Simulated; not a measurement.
Timings for ZrPNH5F3: HF and B3LYP

ZrPNH5F3 has 11 atoms, and is taken here as neutral and with spin multiplicity 1. A geometry optimisation at the B3LYP/def2-SVP level (130 basis functions) took 76 s, on 4 threads of an Intel Xeon Platinum 8488C (Sapphire Rapids). Every run below took under five minutes.

Neighbour distances at the start: Zr–F 1.91 to 1.92 Å, Zr–N 2.15 Å, P–H 1.43 Å, N–H 1.02 Å. No bond of normal length joins ZrNH2F3 and PH3, which come within 2.11 Å. Geometry optimisation, run with an electronic-structure code. Settings: def2-SVP (130 functions); core potential. B3LYP took 76 s on 4 threads of an Intel Xeon Platinum 8488C (Sapphire Rapids). Result: energy −745.63178 hartree, dipole 2.69 D.

Neighbour distances at the start: Zr–F 1.90 to 1.91 Å, Zr–N 2.14 Å, P–H 1.41 to 1.42 Å, N–H 1.00 to 1.01 Å. No bond of normal length joins ZrNH2F3 and PH3, which come within 2.03 Å. Geometry optimisation, computed with an electronic-structure code. Settings: def2-SVP (130 functions); core potential. HF took 2.0 min on 2 threads of an AMD EPYC 7R43 (Zen 3). Result: energy −742.83370 hartree, dipole 2.86 D.

The B3LYP run was launched with:
    dft run input.yaml --threads 4 --pin off --max-ram 5120MiB --backend cpu --events-out ev --progress --plain --runs-dir out

Times are wall-clock times, each measured once on a shared host, where other jobs can slow it. The times of the program are those of a development build of December 2026. Unless noted, its times include a search for a lower state from other starts. Results belong to these settings; their convergence is not shown here.
